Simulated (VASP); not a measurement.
# LaS at 2 levels of theory: results, times and hardware

The system is a crystal of composition LaS. A relaxation of cell and atoms at the r²SCAN level (4 atoms, 6×6×3 k mesh) finished in 32 min in VASP, with 1 MPI rank on an Intel Xeon.

Starting cell: 4 atoms, space group P4/nmm, edges of 4.076, 4.076 and 10.600 Å, angles of 90°, 44.02 Å³ per atom. Relaxations of cell and atoms, run with VASP 6.6.1. Settings: a 6×6×3 k mesh; no spin polarisation.

| Method | Basis | Relaxed volume (Å³/atom) | Gap (eV) | Wall time | Hardware |
| --- | --- | --- | --- | --- | --- |
| PBEsol | PAW (La, S), 500 eV | 42.59 | none | 7.9 min | 1 MPI rank, AMD EPYC (Zen 5) |
| r²SCAN | PAW (La, S), 600 eV | 44.13 | none | 32 min | 1 MPI rank, Intel Xeon |

No cost ratio is given, since the runs differ in hardware and settings. The time of r²SCAN includes a first step with PBE, which took 96 s.

Each step of the r²SCAN run was launched with `mpirun -np 1 vasp_std > vasp.out`.

Times are wall-clock times, each measured once on a host shared with other jobs, which makes it rough. Results belong to these settings; their convergence is not shown here.
